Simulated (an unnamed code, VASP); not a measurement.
# The cost of calculations on SrSnSe3

The system is a crystal of composition SrSnSe3. A relaxation of cell and atoms at the r²SCAN+rVV10 level (10 atoms, 4×4×4 k mesh) finished in 45 min in VASP, with 1 MPI rank on an AMD EPYC (Zen 5).

Starting cell: 10 atoms, space group Pm-3m, edges of 7.414 Å, angles of 60°, 28.82 Å³ per atom. Relaxation of cell and atoms, run with VASP 6.6.1. Settings: plane waves to 550 eV with PAW (Se, Sn_d, Sr_sv); a 4×4×4 k mesh; no spin polarisation. r²SCAN+rVV10 took 45 min with 1 MPI rank on an AMD EPYC (Zen 5). Result: relaxed volume 29.06 Å³/atom, no gap.

The time of r²SCAN+rVV10 includes a first relaxation with PBE, which took 5.7 min.

Starting cell: 10 atoms, space group Fm-3m, edges of 7.701 Å, angles of 60°, 32.29 Å³ per atom. Relaxation of cell and atoms, run with the unnamed code. Settings: plane waves to 420 eV with PAW; a 4×4×4 k mesh; no spin polarisation; PBEsol. Result: relaxed volume 28.82 Å³/atom, no gap.

Each step of the r²SCAN+rVV10 run was launched with `mpirun -np 1 vasp_std > vasp.out`.

Each time is the wall time of a single run on a host shared with other jobs, which makes it rough. Results belong to these settings; their convergence is not shown here.
